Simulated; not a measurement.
Timings for C5H6FPSi: r²SCAN, CCSD(T) and more

C5H6FPSi (SMILES Fc1cpccc1[SiH3]) has 14 atoms, and is taken here as neutral and with spin multiplicity 1. A run at the CCSD(T)/def2-SVP level (150 basis functions) needed 1.7 min, on 2 threads of an Intel Xeon at 2.5 GHz (Skylake/Cascade Lake). Every run below took under five minutes.

Neighbour distances include: C–P 1.74 Å, Si–C 1.89 Å, C–F 1.35 Å, C–C 1.39 to 1.41 Å. Single points, computed with an electronic-structure code. Each one ran with 2 threads of an Intel Xeon at 2.5 GHz (Skylake/Cascade Lake).

Method   Basis                       Energy (hartree)  Correlation energy (hartree)  Wall time  Notes
MP2      def2-TZVPP (354 functions)  −923.35488        −1.30134                      58 s       16 frozen orbitals
CCSD(T)  def2-SVP (150 functions)    −922.64244        −1.14422                      1.7 min    16 frozen orbitals

No cost ratio is given, since the runs differ in settings.

Another geometry was used too. Neighbour distances include: C–P 1.73 Å, Si–C 1.89 Å, C–F 1.36 Å, C–C 1.37 to 1.39 Å. Single point, computed with an electronic-structure code. Settings: def2-SVP (150 functions); no search from other starts. r²SCAN-D4 took 7.5 s on 2 threads of an Intel Xeon at 2.5 GHz (Skylake/Cascade Lake). Result: energy −924.19201 hartree, HOMO–LUMO gap 4.06 eV.

The CCSD(T)/def2-SVP run was launched with:
    dft run input.yaml --threads 2 --pin off --max-ram 5220MiB --events-out events.jsonl --progress --plain --runs-dir runs

Each time is the wall time of a single run on a shared host, where other jobs can slow it. The program was a development build of December 2026, and later builds may differ in speed. Unless noted, its times include a search for a lower state from other starts. Results belong to these settings; their convergence is not shown here.
